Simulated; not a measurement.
# CH3O3Re at 9 levels of theory: results, times and hardware

CH3O3Re has 8 atoms, and is taken here with a charge of +1 and with spin multiplicity 2. A run at the CCSD(T)/def2-TZVPP level (222 basis functions) needed 15 s, on one NVIDIA H100 GPU and 2 threads of an AMD EPYC 7R13 (Zen 3). Every run below took under five minutes.

Neighbour distances: Re–O 1.70 Å, Re–C 2.07 Å, C–H 1.09 Å. Single points, computed with an electronic-structure code. Settings: unrestricted; core potential.

| Method | Basis | Energy (hartree) | Correlation energy (hartree) | Wall time | Hardware | Notes |
| --- | --- | --- | --- | --- | --- | --- |
| PBE-D4 | def2-TZVPP (222 functions) | −343.50699 | – | 91 s | 2 threads, AMD EPYC 7R13 (Zen 3) |  |
| r²SCAN-D4 | def2-TZVPP (222 functions) | −343.63224 | – | 70 s | 2 threads, AMD EPYC 7R13 (Zen 3) |  |
| HF | def2-SVP (103 functions) | −341.11135 | – | 59 s | 1 thread, Arm Neoverse V1 |  |
| B3LYP-D4 | def2-TZVPP (222 functions) | −343.72666 | – | 74 s | 2 threads, AMD EPYC 7R13 (Zen 3) |  |
| PBE0-D4 | def2-TZVPP (222 functions) | −343.39207 | – | 41 s | 2 threads, AMD EPYC 7R13 (Zen 3) |  |
| ωB97M-V | def2-TZVPP (222 functions) | −343.48787 | – | 2.3 min | 2 threads, AMD EPYC 7R13 (Zen 3) |  |
| B2PLYP | def2-TZVPP (222 functions) | −343.40174 | – | 80 s | 2 threads, AMD EPYC 7R13 (Zen 3) | 4 frozen orbitals |
| MP2 | def2-QZVPP (406 functions) | −342.94169 | −1.43688 | 43 s | 1 × NVIDIA H100 + 2 threads, AMD EPYC 7R13 (Zen 3) | 4 frozen orbitals |
| CCSD(T) | def2-TZVPP (222 functions) | −342.93510 | −1.44397 | 15 s | 1 × NVIDIA H100 + 2 threads, AMD EPYC 7R13 (Zen 3) | 4 frozen orbitals |

No ratio to PBE-D4/def2-TZVPP is drawn for the higher levels, because of different hardware or settings or searches for a lower state. ⟨S²⟩ of the unrestricted determinant reaches 1.85, against 0.75 for a pure spin state. The T1 diagnostic reaches 0.070, so coupled cluster is less dependable here than usual.

The CCSD(T)/def2-TZVPP run was launched with `dft run in.yaml --threads 2 --pin off --events-out ev --progress --plain --max-ram 22528MiB --backend cuda --devices 0, --max-vram 18GiB`.

Times are wall-clock times, each measured once on a shared host, where other jobs can slow it. Other jobs may have used the GPU too. The program was a development build of December 2026, and later builds may differ in speed. Unless noted, its times include a search for a lower state from other starts. The results hold for the settings shown, and need not be converged.
